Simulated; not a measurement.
# CH6FNSi2: results and run times by method

CH6FNSi2 (SMILES CN1[SiH2][SiH]1F) has 11 atoms, and is taken here as neutral and with spin multiplicity 1. A run at the CCSD(T)/def2-TZVPP level (261 basis functions) needed 3.0 min, on 4 threads of an Arm Neoverse V1. Every run below took under five minutes.

Neighbour distances include: Si–Si 2.22 Å, Si–F 1.60 Å, Si–N 1.70 to 1.75 Å, C–N 1.44 Å. Single points, computed with an electronic-structure code. Each run used 4 threads of an Arm Neoverse V1.

| Method | Basis | Energy (hartree) | Correlation energy (hartree) | HOMO–LUMO gap (eV) | Dipole (D) | Wall time | Notes |
| --- | --- | --- | --- | --- | --- | --- | --- |
| PBE-D4 | def2-TZVPP (261 functions) | −774.94769 | – | 4.82 | 1.70 | 2.9 s | also forces |
| r²SCAN-D4 | def2-TZVPP (261 functions) | −775.31154 | – | 5.34 | 1.71 | 6.0 s | also forces |
| B3LYP-D4 | def2-TZVPP (261 functions) | −775.51771 | – | 6.38 | 1.70 | 5.5 s | also forces |
| PBE0-D4 | def2-TZVPP (261 functions) | −775.01245 | – | 6.79 | – | 3.6 s |  |
| ωB97X-V | def2-TZVPP (261 functions) | −775.30314 | – | 11.06 | – | 9.0 s |  |
| B2PLYP | def2-TZVPP (261 functions) | −775.08293 | – | – | – | 6.0 s | 13 frozen orbitals |
| MP2 | def2-QZVPP (491 functions) | −774.24000 | −0.93538 | – | – | 24 s | 13 frozen orbitals |
| CCSD(T) | def2-TZVPP (261 functions) | −774.21975 | −0.94290 | – | – | 3.0 min | 13 frozen orbitals |

With matching settings and hardware, r²SCAN-D4/def2-TZVPP took about 2.1 times as long as PBE-D4/def2-TZVPP, and B3LYP-D4/def2-TZVPP about 1.9 times. No ratio to PBE-D4/def2-TZVPP is drawn for the other higher levels, since the runs differ in settings.

The CCSD(T)/def2-TZVPP run was launched with `dft run in.yaml --threads 4 --pin off --events-out ev --progress --plain --max-ram 10444MiB`.

Each time is the wall time of a single run on a shared host, where other jobs can slow it. The program was a development build of December 2026, and later builds may differ in speed. Unless noted, its times include a search for a lower state from other starts. Results belong to these settings; their convergence is not shown here.
